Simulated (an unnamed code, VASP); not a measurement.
# Mg4In4P4S4 at 3 levels of theory: results, times and hardware

The system is an interface cell of composition Mg4In4P4S4. A run at the HSE06 level (16 atoms, 4×4×2 k mesh) took 2.7 min in the unnamed code, on 4 threads of an Intel Xeon 6975P-C (Granite Rapids).

Cell: 16 atoms, edges of 4.157, 5.879 and 16.122 Å, angles of 90°. Single points with fields on a grid, computed with the unnamed code. Settings: no spin polarisation. Each run used 4 threads of an Intel Xeon 6975P-C (Granite Rapids).
- r²SCAN (plane waves to 500 eV with PAW (an earlier set); 6×4×2 mesh; also forces): 22 s; gap 1.56 eV, largest force 0.046 eV/Å
- HSE06 (plane waves to 420 eV with PAW (an earlier set); 4×4×2 mesh): 2.7 min; gap 1.88 eV

No cost ratio is given, since the runs differ in settings.

The cell is the same as above. Single points with forces and stress, run with VASP 6.6.1. Settings: a 6×4×2 k mesh; no spin polarisation. Each one ran with 1 MPI rank on an Intel Xeon.
- PBEsol (plane waves to 520 eV with PAW (In_d, Mg, P, S)): gap 0.99 eV, largest force 0.010 eV/Å
- r²SCAN (plane waves to 580 eV with PAW (In_d, Mg, P, S)): gap 1.56 eV, largest force 0.068 eV/Å

The HSE06 run was launched with `dft run input.yaml --threads 4 --pin off --max-ram 10240MiB --backend cpu --events-out ev --progress --plain --runs-dir out`.

Times are wall-clock times, each measured once on a shared host, where other jobs can slow it. The unnamed code was a development build of December 2026, and later builds may differ in speed. Gaps lie between the cell's highest filled and lowest empty level on the k mesh. Results belong to these settings; their convergence is not shown here.
